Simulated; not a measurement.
# Timings for InAlSiNH4: r²SCAN and PBE0

InAlSiNH4 has 8 atoms, and is taken here with a charge of +1 and with spin multiplicity 3, which need not be its ground state. A run at the PBE0/def2-TZVPD level (215 basis functions) took 43 s, on 1 thread of an Intel Xeon 6975P-C (Granite Rapids). Every run below took under a minute.

Neighbour distances include: In–N 2.42 Å, Si–N 1.63 Å, Al–N 1.84 Å, Si–H 1.48 Å. Single point, computed with an electronic-structure code. Settings: def2-TZVPD (215 functions); unrestricted; core potential. PBE0 took 43 s on 1 thread of an Intel Xeon 6975P-C (Granite Rapids). Result: energy −778.62966 hartree.

Another geometry was used too. Neighbour distances include: In–N 2.63 Å, Si–N 1.65 Å, Al–N 1.82 Å, Si–H 1.46 to 1.47 Å. Single point, run with an electronic-structure code. Settings: def2-SVP (96 functions); unrestricted; no search from other starts; core potential. r²SCAN-D4 took 5.7 s on 1 thread of an Intel Xeon 6975P-C (Granite Rapids). Result: energy −778.66191 hartree.

The PBE0/def2-TZVPD run was launched with `dft run input.yaml --threads 1 --pin off --max-ram 2610MiB --events-out events.jsonl --progress --plain --runs-dir runs`.

Each time is the wall time of a single run on a shared host, where other jobs can slow it. The times of the program are those of a development build of December 2026. Unless noted, its times include a search for a lower state from other starts. Results belong to these settings; their convergence is not shown here.
